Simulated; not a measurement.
# CH10N2OSi2 at 2 levels of theory: results, times and hardware

CH10N2OSi2 (SMILES NC(O)([SiH3])N[SiH3]) has 16 atoms, and is taken here as neutral and with spin multiplicity 1. A geometry optimisation at the B3LYP-D4/def2-SVP level (142 basis functions) needed 3.3 min, on 2 threads of an Arm Neoverse V1. Every run below took under five minutes.

Neighbour distances at the start include: Si–N 1.68 Å, Si–C 1.96 Å, C–O 1.38 Å, C–N 1.41 to 1.44 Å. Geometry optimisations, computed with an electronic-structure code.
- r²SCAN-D4 (STO-3G, 48 functions; unrestricted): 3.9 min on 1 thread of an Arm Neoverse V1; energy −797.99024 hartree, dipole 2.01 D
- B3LYP-D4 (def2-SVP, 142 functions): 3.3 min on 2 threads of an Arm Neoverse V1; energy −807.54830 hartree, dipole 0.69 D

No ratio is drawn from the two times, since the runs differ in hardware and settings.

The B3LYP-D4/def2-SVP run was launched with `dft run input.yaml --threads 2 --pin off --max-ram 3072MiB --backend cpu --events-out ev --progress --plain --runs-dir out`.

Each time is the wall time of a single run on a shared host, where other jobs can slow it. The program was a development build of December 2026, and later builds may differ in speed. Unless noted, its times include a search for a lower state from other starts. The results hold for the settings shown, and need not be converged.
